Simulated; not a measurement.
# The cost of calculations on C2H4BSi

C2H4BSi has 8 atoms, and is taken here with a charge of −1 and with spin multiplicity 1. A run at the CCSD(T)/def2-TZVPPD level (227 basis functions) finished in 1.9 min, on 2 threads of an Intel Xeon 6975P-C (Granite Rapids).

Neighbour distances include: Si–C 1.95 to 2.03 Å, B–Si 2.20 Å, C–C 1.49 Å, B–C 1.49 Å. Single points, run with an electronic-structure code. Settings: def2-TZVPPD (227 functions). Each one ran with 2 threads of an Intel Xeon 6975P-C (Granite Rapids).
- PBE-D4: 1.6 s; energy −392.62139 hartree
- r²SCAN-D4: 3.0 s; energy −392.81631 hartree
- B3LYP-D4: 2.2 s; energy −392.94624 hartree
- PBE0-D4: 2.1 s; energy −392.65836 hartree, HOMO–LUMO gap 3.46 eV
- ωB97M-V: 6.5 s; energy −392.83791 hartree
- CCSD(T) (8 frozen orbitals): 1.9 min; energy −392.21644 hartree, correlation energy −0.62632 hartree

At the same numerical settings on the same kind of machine, r²SCAN-D4 took about 1.8 times as long as PBE-D4, ωB97M-V about 3.9 times and CCSD(T) about 70 times.

The CCSD(T) run was launched with `dft run in.yaml --threads 2 --pin off --events-out ev --progress --plain --max-ram 4352MiB`.

Times are wall-clock times, each measured once on a shared host, where other jobs can slow it. The program was a development build of December 2026, and later builds may differ in speed. Unless noted, its times include a search for a lower state from other starts. Results belong to these settings; their convergence is not shown here.
